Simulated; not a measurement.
Timings for Li2VGa3O8: PBE and r²SCAN

The system is a periodic cell of composition Li2VGa3O8. A run at the r²SCAN level (14 atoms, 5×4×4 k mesh) finished in 3.1 min, on 1 thread of an Arm Neoverse V1. Every run below took under five minutes.

Cell: 14 atoms, space group P1, edges of 5.211, 5.501 and 6.640 Å, angles of 89.6°, 89.5° and 89.8°, 13.59 Å³ per atom. Single points with forces, stress, populations and field gradients, computed with an electronic-structure code. Settings: a 5×4×4 k mesh; no spin polarisation. Hardware for each run: 1 thread of an Arm Neoverse V1.

Method  Basis        Gap (eV)  Pressure (GPa)  Largest force (eV/Å)  Wall time  Notes
PBE     PAW, 420 eV  2.35      −1.2            0.736                 1.7 min    also fields on a grid
r²SCAN  PAW, 500 eV  2.65      −5.8            0.985                 3.1 min

No cost ratio is given, since the runs differ in settings. The forces show that the atoms are well away from equilibrium.

The r²SCAN run was launched with:
    dft run input.yaml --threads 1 --pin off --max-ram 2560MiB --backend cpu --events-out ev --progress --plain --runs-dir out

Times are wall-clock times, each measured once on a shared host, where other jobs can slow it. The times of the program are those of a development build of December 2026. Gaps are read on the k mesh, which can miss the band edges. The results hold for the settings shown, and need not be converged.
